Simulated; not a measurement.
# How long does CCSD(T) take for Sn5H2?

Sn5H2 has 7 atoms, and is taken here as neutral and with spin multiplicity 1. A run at the CCSD(T)/def2-SVP level (140 basis functions) took 74 s, on 4 threads of an Arm Neoverse V1, building on an earlier run. Every run below took under five minutes.

Neighbour distances: Sn–Sn 2.85 Å, Sn–H 1.73 Å. Single points, computed with an electronic-structure code. Settings: no search from other starts; core potential; started from an earlier run. Hardware for each run: 4 threads of an Arm Neoverse V1.

| Method | Basis | Energy (hartree) | Correlation energy (hartree) | HOMO–LUMO gap (eV) | Wall time | Notes |
| --- | --- | --- | --- | --- | --- | --- |
| LDA | def2-TZVP (262 functions) | −1071.20515 | – | 2.06 | 2.9 s |  |
| PBE-D4 | def2-TZVP (262 functions) | −1072.87241 | – | 2.08 | 6.5 s | also forces |
| r²SCAN-D4 | def2-TZVP (262 functions) | −1073.25985 | – | 2.29 | 12 s |  |
| HSE06-D4 | def2-TZVP (262 functions) | −1072.89435 | – | 2.56 | 12 s |  |
| PBE0-D4 | def2-TZVP (262 functions) | −1072.89982 | – | 3.25 | 17 s |  |
| r²SCAN0-D4 | def2-TZVP (262 functions) | −1073.11469 | – | 3.39 | 17 s |  |
| MP2 | def2-TZVP (262 functions) | −1069.62656 | −1.61304 | – | 15 s | 20 frozen orbitals |
| CCSD(T) | def2-SVP (140 functions) | −1068.57468 | −0.59174 | – | 74 s | 20 frozen orbitals |

No ratio to PBE-D4/def2-TZVP is drawn for the higher levels, since the runs differ in settings.

The CCSD(T)/def2-SVP run was launched with `dft run in.yaml --threads 4 --pin off --events-out ev --progress --plain --max-ram 4787MiB`.

Times are wall-clock times, each measured once on a shared host, where other jobs can slow it. The program was a development build of December 2026, and later builds may differ in speed. Results belong to these settings; their convergence is not shown here.
